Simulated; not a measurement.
# C2HAlNaO: results and run times by method

C2HAlNaO (SMILES C#C[O][Al][Na]) has 6 atoms, and is taken here as neutral and with spin multiplicity 2. A run at the r²SCAN-D4/def2-SVP level (80 basis functions) took 4.8 s, on 1 thread of an Arm Neoverse V2. Every run below took under ten seconds.

Neighbour distances include: Na–Al 2.87 Å, Al–O 1.70 Å, C–O 1.28 Å, C–C 1.20 Å. Single points, run with an electronic-structure code. Settings: unrestricted. Hardware for each run: 1 thread of an Arm Neoverse V2.

| Method | Basis | Energy (hartree) | Wall time | Notes |
| --- | --- | --- | --- | --- |
| r²SCAN-D4 | def2-SVP (80 functions) | −556.30223 | 4.8 s | no search from other starts |
| HF | STO-3G (34 functions) | −547.88866 | 0.38 s |  |

No cost ratio is given, since the runs differ in settings.

The r²SCAN-D4/def2-SVP run was launched with `dft run input.yaml --threads 1 --pin off --max-ram 2610MiB --events-out events.jsonl --progress --plain --runs-dir runs`.

Each time is the wall time of a single run on a shared host, where other jobs can slow it. The program was a development build of December 2026, and later builds may differ in speed. Unless noted, its times include a search for a lower state from other starts. Results belong to these settings; their convergence is not shown here.
